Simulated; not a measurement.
# What r²SCAN0 and r²SCANh cost for C3H4FN

C3H4FN has 9 atoms, and is taken here with a charge of −1 and with spin multiplicity 2. A run at the r²SCANh-D3(BJ)-ATM/ANO-RCC-VTZP level (206 basis functions) took 47 s, on 2 threads of an Arm Neoverse V1. Every run below took under a minute.

Neighbour distances include: C–F 1.31 Å, C–N 1.40 to 1.50 Å, C–C 1.33 to 1.51 Å, N–H 1.02 Å. Single points, run with an electronic-structure code. Settings: unrestricted. Each one ran with 2 threads of an Arm Neoverse V1.

| Method | Basis | Energy (hartree) | Wall time | Notes |
| --- | --- | --- | --- | --- |
| r²SCAN0-D3(BJ)-ATM | def2-SVPD (135 functions) | −270.80804 | 38 s |  |
| r²SCANh-D3(BJ)-ATM | ANO-RCC-VTZP (206 functions) | −271.34034 | 47 s | also forces |

No ratio is drawn from the two times, since the runs differ in settings.

The r²SCANh-D3(BJ)-ATM/ANO-RCC-VTZP run was launched with `dft run in.yaml --threads 2 --pin off --events-out ev --progress --plain --max-ram 4352MiB`.

Each time is the wall time of a single run on a shared host, where other jobs can slow it. The program was a development build of December 2026, and later builds may differ in speed. Unless noted, its times include a search for a lower state from other starts. Results belong to these settings; their convergence is not shown here.
